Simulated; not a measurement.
# WHF5 at 2 levels of theory: results, times and hardware

WHF5 has 7 atoms, and is taken here as neutral and with spin multiplicity 1. A geometry optimisation at the B3LYP-D4/def2-SVP level (107 basis functions) took 35 s, on 2 threads of an Arm Neoverse V2. Every run below took under a minute.

Neighbour distances at the start: W–F 1.84 to 1.85 Å, F–H 0.93 Å. No bond of normal length joins WF4 and HF, which come within 2.92 Å. Geometry optimisation, run with an electronic-structure code. Settings: def2-SVP (107 functions); core potential. B3LYP-D4 took 35 s on 2 threads of an Arm Neoverse V2. Result: energy −566.70148 hartree, dipole 2.33 D.

Neighbour distances at the start: W–F 1.82 to 1.83 Å, F–H 0.93 Å. No bond of normal length joins WF4 and HF, which come within 2.89 Å. Geometry optimisation, computed with an electronic-structure code. Settings: def2-SVP (107 functions); core potential. LDA took 13 s on 2 threads of an AMD EPYC 9R45 (Zen 5). Result: energy −563.47277 hartree, dipole 0.48 D.

The B3LYP-D4 run was launched with `dft run input.yaml --threads 2 --pin off --max-ram 3072MiB --backend cpu --events-out ev --progress --plain --runs-dir out`.

Times are wall-clock times, each measured once on a host shared with other jobs, which makes it rough. The program was a development build of December 2026, and later builds may differ in speed. Unless noted, its times include a search for a lower state from other starts. Results belong to these settings; their convergence is not shown here.
